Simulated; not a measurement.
# The cost of calculations on Ba4S4

Ba4S4 has 8 atoms, and is taken here as neutral and with spin multiplicity 3, which need not be its ground state. A run at the MP2/def2-TZVP level (308 basis functions) needed 25 s, on 4 threads of an Arm Neoverse V2, building on an earlier run. Every run below took under a minute.

Neighbour distances: Ba–Ba 4.14 to 5.10 Å, Ba–S 2.94 to 3.04 Å. Single points, run with an electronic-structure code. Settings: def2-TZVP (308 functions); unrestricted; no search from other starts; core potential; started from an earlier run. Each one ran with 4 threads of an Arm Neoverse V2.
- PBE-D4: 17 s; energy −1694.66386 hartree
- r²SCAN-D4: 38 s; energy −1695.20090 hartree
- HSE06-D4: 33 s; energy −1694.67128 hartree
- LC-ωPBE: 50 s; energy −1694.84168 hartree
- PBE0-D4: 44 s; energy −1694.70259 hartree
- MP2 (20 frozen orbitals): 25 s; energy −1692.45432 hartree, correlation energy −1.36327 hartree

No ratio to PBE-D4 is drawn for the higher levels, because of a start from an earlier run.

The MP2 run was launched with `dft run in.yaml --threads 4 --pin off --events-out ev --progress --plain --max-ram 6963MiB`.

Times are wall-clock times, each measured once on a shared host, where other jobs can slow it. The program was a development build of December 2026, and later builds may differ in speed. The results hold for the settings shown, and need not be converged.
